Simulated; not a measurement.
# Sn3Se2: results and run times by method

The system is a crystal of composition Sn3Se2. A run at the r²SCAN level (5 atoms, 12×12×4 k mesh) finished in 52 s, on 1 thread of an Arm Neoverse V1. Every run below took under five minutes.

Cell: 5 atoms, space group P-3m1, edges of 4.001, 4.001 and 9.986 Å, angles of 90°, 90° and 120°, 27.69 Å³ per atom. Single points with forces and stress, run with an electronic-structure code. Settings: a 12×12×4 k mesh; no spin polarisation. Each run used 1 thread of an Arm Neoverse V1.

| Method | Basis | Gap (eV) | Pressure (GPa) | Largest force (eV/Å) | Wall time | Notes |
| --- | --- | --- | --- | --- | --- | --- |
| PBE | PAW, 420 eV | none | 0.0 | 0.004 | 1.8 min | also bands on a path, DOS, Bader charges, populations and fields on a grid |
| r²SCAN | PAW, 500 eV | none | −1.2 | 0.018 | 52 s |  |

No cost ratio is given, since the runs differ in settings.

The r²SCAN run was launched with `dft run input.yaml --threads 1 --pin off --max-ram 2560MiB --backend cpu --events-out ev --progress --plain --runs-dir out`.

Times are wall-clock times, each measured once on a host shared with other jobs, which makes it rough. The times of the program are those of a development build of December 2026. The results hold for the settings shown, and need not be converged.
